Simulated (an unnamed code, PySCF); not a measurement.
# The cost of calculations on C4H7Cl

C4H7Cl has 12 atoms, and is taken here with a charge of +1 and with spin multiplicity 2. A run at the BHLYP-D3(BJ)-ATM/ANO-RCC-VTZP level (252 basis functions) needed 10 s in the unnamed code, on 4 threads of an Arm Neoverse V2.

Neighbour distances: C–Cl 1.75 Å, C–C 1.33 to 1.49 Å, C–H 1.09 Å. Single point, computed with the unnamed code. Settings: ANO-RCC-VTZP (252 functions); unrestricted. BHLYP-D3(BJ)-ATM took 10 s on 4 threads of an Arm Neoverse V2. Result: energy −617.97280 hartree.

Another geometry was used too. Neighbour distances: C–Cl 1.67 Å, C–C 1.41 to 1.47 Å, C–H 1.10 to 1.11 Å. Single point, computed with PySCF 2.14.0 (with in-house routines). Settings: def2-TZVP (203 functions); unrestricted; density fitting; ωB97X-D3(BJ). Result: energy −616.66551 hartree.

The BHLYP-D3(BJ)-ATM/ANO-RCC-VTZP run was launched with `dft run in.yaml --threads 4 --pin off --events-out ev --progress --plain --max-ram 10444MiB`.

Each time is the wall time of a single run on a shared host, where other jobs can slow it. The times of the unnamed code are those of a development build of December 2026. Unless noted, its times include a search for a lower state from other starts. Results belong to these settings; their convergence is not shown here.
